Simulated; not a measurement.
How long does HSE06 take for Cd31SiS32?

The system is a supercell of composition Cd31SiS32. A run at the HSE06 level (64 atoms, 1×1×1 shifted k mesh) needed 32 s, on one NVIDIA GB200 GPU and 8 threads of an Arm Neoverse V2.

Cell: 64 atoms, edges of 11.649 Å, angles of 90°, 24.70 Å³ per atom. Single point with forces, populations and analysis of states, run with an electronic-structure code. Settings: plane waves to 420 eV with PAW; a 1×1×1 shifted k mesh; no spin polarisation; symmetry off. HSE06 took 32 s on one NVIDIA GB200 GPU and 8 threads of an Arm Neoverse V2. Result: gap 1.12 eV, largest force 0.369 eV/Å.

Starting cell: 64 atoms, edges of 11.649 Å, angles of 90°, 24.70 Å³ per atom. Its atoms' positions may differ from those above. Relaxation of the atoms, computed with an electronic-structure code. Further output: populations. Settings: plane waves to 420 eV with PAW; a 1×1×1 shifted k mesh; no spin polarisation; symmetry off. PBEsol took 4.9 s on one NVIDIA GB200 GPU and 8 threads of an Arm Neoverse V2. Result: gap 0.67 eV.

The HSE06 run was launched with:
    dft run in.yaml --threads 8 --pin off --max-ram 118750MiB --runs-dir r --events-out ev --progress --plain --backend cuda --devices 0, --max-vram 170GiB

Each time is the wall time of a single run on a shared host, where other jobs can slow it. Other jobs may have used the GPU too. The program was a development build of December 2026, and later builds may differ in speed. Gaps lie between the cell's highest filled and lowest empty level on the k mesh. The results hold for the settings shown, and need not be converged.
